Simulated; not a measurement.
The cost of calculations on Ru4

Ru4 has 4 atoms, and is taken here with a charge of +1 and with spin multiplicity 2. A run at the RPA@PBE/def2-TZVP level (160 basis functions) needed 27 s, on 2 threads of an Arm Neoverse V1, building on an earlier run. Every run below took under five minutes.

Neighbour distances: Ru–Ru 2.23 to 2.75 Å. Single points, computed with an electronic-structure code. Settings: unrestricted; no search from other starts; started from an earlier run. Each run used 2 threads of an Arm Neoverse V1.

Method        Basis                      Energy (hartree)  Correlation energy (hartree)  Wall time  Notes
PBE-D4        def2-TZVP (160 functions)  −379.49071        –                             20 s       core potential
revPBE-D4     def2-TZVP (160 functions)  −379.63622        –                             22 s       core potential
r²SCAN-D4     def2-TZVP (160 functions)  −379.49570        –                             87 s       core potential
HF            STO-3G (108 functions)     −17590.83605      –                             2.5 min
CAM-B3LYP-D4  def2-TZVP (160 functions)  −379.02453        –                             62 s       core potential
PBE0-D4       def2-TZVP (160 functions)  −379.21698        –                             57 s       core potential; also forces
r²SCAN0-D4    def2-TZVP (160 functions)  −379.20157        –                             1.9 min    core potential
B2PLYP        def2-TZVP (160 functions)  −378.73077        –                             97 s       no frozen orbitals; core potential
MP2           def2-TZVP (160 functions)  −377.84880        −1.71656                      30 s       no frozen orbitals; core potential
RPA@PBE       def2-TZVP (160 functions)  −378.55995        −2.86960                      27 s       no frozen orbitals; core potential

No ratio to PBE-D4/def2-TZVP is drawn for the higher levels, because of different settings or a start from an earlier run. ⟨S²⟩ of the unrestricted determinant reaches 8.77, against 0.75 for a pure spin state.

The RPA@PBE/def2-TZVP run was launched with:
    dft run in.yaml --threads 2 --pin off --events-out ev --progress --plain --max-ram 4352MiB

Each time is the wall time of a single run on a shared host, where other jobs can slow it. The program was a development build of December 2026, and later builds may differ in speed. Results belong to these settings; their convergence is not shown here.
